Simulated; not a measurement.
# How long does ωB97M-V take for CH4F3GeN?

CH4F3GeN (SMILES C[NH][Ge]([F])([F])[F]) has 10 atoms, and is taken here as neutral and with spin multiplicity 3, which need not be its ground state. A run at the ωB97M-V/aug-pcseg-2 level (381 basis functions) finished in 98 s, on 4 threads of an Arm Neoverse V2.

Neighbour distances include: Ge–F 1.71 Å, Ge–N 1.78 Å, C–N 1.46 Å, N–H 1.01 Å. Single points with forces, run with an electronic-structure code. Settings: unrestricted. Each run used 4 threads of an Arm Neoverse V2.
- RPBE (ANO-RCC-VTZP, 249 functions): 79 s; energy −2493.93116 hartree, dipole 6.41 D
- ωB97M-V (aug-pcseg-2, 381 functions): 98 s; energy −2471.69196 hartree, dipole 6.75 D

No ratio is drawn from the two times, since the runs differ in settings.

The ωB97M-V/aug-pcseg-2 run was launched with `dft run in.yaml --threads 4 --pin off --events-out ev --progress --plain --max-ram 11315MiB`.

Each time is the wall time of a single run on a host shared with other jobs, which makes it rough. The program was a development build of December 2026, and later builds may differ in speed. Unless noted, its times include a search for a lower state from other starts. Results belong to these settings; their convergence is not shown here.
